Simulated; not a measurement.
# The cost of calculations on C2H5BBrF

C2H5BBrF (SMILES CB(Br)CF) has 10 atoms, and is taken here as neutral and with spin multiplicity 1. A run at the CCSD(T)/def2-TZVPP level (242 basis functions) finished in 6.3 min, on 4 threads of an Arm Neoverse N1. Every run below took under ten minutes.

Neighbour distances: B–Br 1.92 Å, C–F 1.39 Å, B–C 1.55 to 1.57 Å, C–H 1.09 to 1.10 Å. Single points, run with an electronic-structure code. Each run used 4 threads of an Arm Neoverse N1.

| Method | Basis | Energy (hartree) | Correlation energy (hartree) | HOMO–LUMO gap (eV) | Dipole (D) | Wall time | Notes |
| --- | --- | --- | --- | --- | --- | --- | --- |
| PBE-D4 | def2-TZVPP (242 functions) | −2777.56394 | – | 4.66 | 0.33 | 4.2 s | also forces |
| r²SCAN-D4 | def2-TZVPP (242 functions) | −2778.07281 | – | 5.31 | 0.32 | 8.5 s | also forces |
| B3LYP-D4 | def2-TZVPP (242 functions) | −2778.24263 | – | 6.52 | 0.36 | 8.0 s | also forces |
| PBE0-D4 | def2-TZVPP (242 functions) | −2777.67305 | – | 6.96 | – | 5.5 s |  |
| ωB97X-V | def2-TZVPP (242 functions) | −2777.89738 | – | 11.57 | – | 14 s |  |
| B2PLYP | def2-TZVPP (242 functions) | −2777.65504 | – | – | – | 10 s | 13 frozen orbitals |
| MP2 | def2-QZVPP (467 functions) | −2776.70726 | −1.33767 | – | – | 39 s | 13 frozen orbitals |
| CCSD(T) | def2-TZVPP (242 functions) | −2776.34880 | −1.03736 | – | – | 6.3 min | 13 frozen orbitals |

On like hardware and at like settings, r²SCAN-D4/def2-TZVPP took about 2.0 times as long as PBE-D4/def2-TZVPP, and B3LYP-D4/def2-TZVPP about 1.9 times. No ratio to PBE-D4/def2-TZVPP is drawn for the other higher levels, since the runs differ in settings.

The CCSD(T)/def2-TZVPP run was launched with `dft run in.yaml --threads 4 --pin off --events-out ev --progress --plain --max-ram 10444MiB`.

Each time is the wall time of a single run on a shared host, where other jobs can slow it. The times of the program are those of a development build of December 2026. Unless noted, its times include a search for a lower state from other starts. The results hold for the settings shown, and need not be converged.
